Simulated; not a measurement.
# The cost of calculations on CH3Al2F

CH3Al2F (SMILES [F][AlH-]1[CH2][Al+]1) has 7 atoms, and is taken here as neutral and with spin multiplicity 1. A run at the r²SCAN-D4/def2-SVP level (79 basis functions) needed 2.7 s, on 1 thread of an Arm Neoverse V1. Every run below took under ten seconds.

Neighbour distances include: Al–Al 2.68 Å, Al–F 1.66 Å, Al–C 1.97 to 2.03 Å, Al–H 1.55 Å. Single points, run with an electronic-structure code. Each one ran with 1 thread of an Arm Neoverse V1.

| Method | Basis | Energy (hartree) | Wall time | Notes |
| --- | --- | --- | --- | --- |
| r²SCAN-D4 | def2-SVP (79 functions) | −624.25380 | 2.7 s | no search from other starts |
| HF | STO-3G (31 functions) | −615.18186 | 0.16 s |  |

No cost ratio is given, since the runs differ in settings.

The r²SCAN-D4/def2-SVP run was launched with `dft run input.yaml --threads 1 --pin off --max-ram 2610MiB --events-out events.jsonl --progress --plain --runs-dir runs`.

Times are wall-clock times, each measured once on a shared host, where other jobs can slow it. The times of the program are those of a development build of December 2026. Unless noted, its times include a search for a lower state from other starts. The results hold for the settings shown, and need not be converged.
